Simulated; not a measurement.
# What HF and r²SCAN cost for SiN2H5OF

SiN2H5OF (SMILES O[SiH2]F.[H]N=N[H]) has 10 atoms, and is taken here as neutral and with spin multiplicity 1. A run at the r²SCAN-D4/def2-SVP level (99 basis functions) finished in 1.4 s, on 1 thread of an Intel Xeon 6975P-C (Granite Rapids).

Neighbour distances include: Si–F 1.60 Å, Si–O 1.62 Å, N–N 1.21 Å, Si–H 1.45 Å. No bond of normal length joins SiH3OF and N2H2, which come within 2.32 Å. Single points, run with an electronic-structure code. Hardware for each run: 1 thread of an Intel Xeon 6975P-C (Granite Rapids).

| Method | Basis | Energy (hartree) | HOMO–LUMO gap (eV) | Wall time | Notes |
| --- | --- | --- | --- | --- | --- |
| r²SCAN-D4 | def2-SVP (99 functions) | −576.59944 | 2.91 | 1.4 s | no search from other starts |
| HF | STO-3G (34 functions) | −567.78397 | – | 0.18 s |  |

No ratio is drawn from the two times, since the runs differ in settings.

The r²SCAN-D4/def2-SVP run was launched with `dft run input.yaml --threads 1 --pin off --max-ram 2610MiB --events-out events.jsonl --progress --plain --runs-dir runs`.

Each time is the wall time of a single run on a host shared with other jobs, which makes it rough. The program was a development build of December 2026, and later builds may differ in speed. Unless noted, its times include a search for a lower state from other starts. Results belong to these settings; their convergence is not shown here.
